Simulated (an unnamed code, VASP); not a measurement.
# How long does r²SCAN take for B3SbN2?

The system is a crystal of composition B3SbN2. A run at the r²SCAN level (6 atoms, 12×12×4 k mesh) needed 2.3 s in the unnamed code, on 4 threads of an AMD EPYC 9B45 (Zen 5).

Cell: 6 atoms, space group P3m1, edges of 2.708, 2.708 and 9.801 Å, angles of 90°, 90° and 120°, 10.37 Å³ per atom. Single points with forces, stress and bands on a path, computed with the unnamed code. Settings: a 12×12×4 k mesh; no spin polarisation. Hardware for each run: 4 threads of an AMD EPYC 9B45 (Zen 5).

| Method | Basis | Gap (eV) | Pressure (GPa) | Largest force (eV/Å) | Wall time |
| --- | --- | --- | --- | --- | --- |
| PBE | PAW, 420 eV | none | 2.1 | 0.156 | 1.4 s |
| r²SCAN | PAW, 500 eV | none | 0.0 | 0.001 | 2.3 s |

No ratio is drawn from the two times, since the runs differ in settings.

Starting cell: 6 atoms, space group P3m1, edges of 2.719, 2.719 and 9.736 Å, angles of 90°, 90° and 120°, 10.39 Å³ per atom. Relaxation of cell and atoms, computed with VASP 6.6.1. Settings: plane waves to 660 eV with PAW (B, N, Sb); a 12×12×4 k mesh; no spin polarisation; r²SCAN with 1 MPI rank on an AMD EPYC (Zen 5). Result: relaxed volume 10.40 Å³/atom, no gap.

The r²SCAN (unnamed code) run was launched with `dft run input.yaml --threads 4 --pin off --max-ram 6451MiB --backend cpu --events-out ev --progress --plain --runs-dir out`.

Times are wall-clock times, each measured once on a shared host, where other jobs can slow it. The times of the unnamed code are those of a development build of December 2026. Results belong to these settings; their convergence is not shown here.
